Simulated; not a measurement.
# B9SiN9H3: results and run times by method

The system is a slab of composition B9SiN9H3. A relaxation of the atoms at the r²SCAN level (22 atoms, 2×2×1 k mesh) took 19 min, on 4 threads of an Arm Neoverse V1.

Starting cell: 22 atoms, edges of 7.530, 7.530 and 13.000 Å, angles of 90°, 90° and 120°. Relaxation of the atoms, computed with an electronic-structure code. Settings: plane waves to 500 eV with PAW (an earlier set); a 2×2×1 k mesh; spin-polarised. r²SCAN took 19 min on 4 threads of an Arm Neoverse V1. Result: gap 2.54 eV, net moment 1.00 μB.

Another structure of this composition, at the start: 22 atoms, edges of 7.530, 7.530 and 12.000 Å, angles of 90°, 90° and 120°. Relaxation of the atoms, run with an electronic-structure code. Further output: fields on a grid. Settings: plane waves to 420 eV with PAW (an earlier set); a 2×2×1 k mesh; spin-polarised. PBEsol took 11 min on 2 threads of an AMD EPYC 7571. Result: gap 1.59 eV, net moment 1.00 μB.

The r²SCAN run was launched with `dft run input.yaml --threads 4 --pin off --max-ram 10240MiB --backend cpu --events-out ev --progress --plain --runs-dir out`.

Each time is the wall time of a single run on a host shared with other jobs, which makes it rough. The program was a development build of December 2026, and later builds may differ in speed. Gaps lie between the cell's highest filled and lowest empty level on the k mesh. The results hold for the settings shown, and need not be converged.
